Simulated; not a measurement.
# What PBEsol and HSE06 cost for Li63CrO32

The system is a supercell of composition Li63CrO32 with a charge of +3 per cell. A run at the HSE06 level (96 atoms, 1×1×1 shifted k mesh) took 7.7 min, on 7 threads of an Arm Neoverse V2. Every run below took under ten minutes.

Starting cell: 96 atoms, edges of 9.160 Å, angles of 90°, 8.01 Å³ per atom. Relaxation of the atoms, computed with an electronic-structure code. Further output: populations. Settings: plane waves to 420 eV with PAW; a 1×1×1 shifted k mesh; no spin polarisation; symmetry off. PBEsol took 59 s on 7 threads of an Arm Neoverse V2. Result: no gap.

Cell: 96 atoms, edges of 9.160 Å, angles of 90°, 8.01 Å³ per atom. Its atoms' positions may differ from those above. Single point with forces, populations and analysis of states, run with an electronic-structure code. Settings: plane waves to 420 eV with PAW; a 1×1×1 shifted k mesh; no spin polarisation; symmetry off. HSE06 took 7.7 min on 7 threads of an Arm Neoverse V2. Result: gap 2.80 eV, largest force 0.442 eV/Å.

The HSE06 run was launched with `dft run in.yaml --threads 7 --pin off --max-ram 13300MiB --runs-dir r --events-out ev --progress --plain`.

Each time is the wall time of a single run on a host shared with other jobs, which makes it rough. The program was a development build of December 2026, and later builds may differ in speed. Gaps lie between the cell's highest filled and lowest empty level on the k mesh. The 1×1×1 mesh is coarse, and a denser one would cost more. The results hold for the settings shown, and need not be converged.
